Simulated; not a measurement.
# What PBE and B3LYP cost for BNH2OCl

BNH2OCl has 6 atoms, and is taken here as neutral and with spin multiplicity 2. A geometry optimisation at the B3LYP-D4/def2-SVP level (70 basis functions) needed 45 s, on 2 threads of an Arm Neoverse V1. Every run below took under a minute.

Neighbour distances at the start: B–Cl 1.77 Å, B–O 1.25 Å, B–N 1.51 Å, N–H 1.01 Å. Geometry optimisation, computed with an electronic-structure code. Settings: def2-SVP (70 functions); unrestricted. B3LYP-D4 took 45 s on 2 threads of an Arm Neoverse V1. Result: energy −616.05472 hartree, dipole 3.06 D.

Another geometry was used too. Neighbour distances: B–Cl 1.78 Å, B–O 1.36 Å, B–N 1.40 Å, N–H 1.01 Å. Single point, computed with an electronic-structure code. Settings: def2-TZVP (142 functions); unrestricted. PBE took 13 s on 1 thread of an Arm Neoverse V2. Result: energy −615.99930 hartree.

The B3LYP-D4/def2-SVP run was launched with `dft run input.yaml --threads 2 --pin off --max-ram 3072MiB --backend cpu --events-out ev --progress --plain --runs-dir out`.

Each time is the wall time of a single run on a shared host, where other jobs can slow it. The times of the program are those of a development build of December 2026. Unless noted, its times include a search for a lower state from other starts. The results hold for the settings shown, and need not be converged.
